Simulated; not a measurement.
CH3BN at 6 levels of theory: results, times and hardware

CH3BN has 6 atoms, and is taken here with a charge of −1 and with spin multiplicity 1. A run at the CCSD(T)/def2-TZVPPD level (162 basis functions) needed 18 s, on 2 threads of an Arm Neoverse V1.

Neighbour distances include: C–N 1.29 Å, B–N 1.52 Å, B–C 1.65 Å, N–H 1.02 Å. Single points, computed with an electronic-structure code. Settings: def2-TZVPPD (162 functions). Hardware for each run: 2 threads of an Arm Neoverse V1.

Method     Energy (hartree)  Correlation energy (hartree)  HOMO–LUMO gap (eV)  Wall time  Notes
PBE-D4     −119.33079        –                             –                   1.4 s
r²SCAN-D4  −119.41091        –                             –                   2.5 s
B3LYP-D4   −119.50188        –                             –                   1.8 s
PBE0-D4    −119.33754        –                             3.65                1.7 s
ωB97M-V    −119.43688        –                             –                   6.0 s
CCSD(T)    −119.22194        −0.52992                      –                   18 s       3 frozen orbitals

At the same numerical settings on the same kind of machine, r²SCAN-D4 took about 1.9 times as long as PBE-D4, ωB97M-V about 4.5 times and CCSD(T) about 13 times. The highest filled level lies above zero in at least one run, where the extra charge is then held only by the finite basis.

The CCSD(T) run was launched with:
    dft run in.yaml --threads 2 --pin off --events-out ev --progress --plain --max-ram 4352MiB

Times are wall-clock times, each measured once on a host shared with other jobs, which makes it rough. The program was a development build of December 2026, and later builds may differ in speed. Unless noted, its times include a search for a lower state from other starts. Results belong to these settings; their convergence is not shown here.
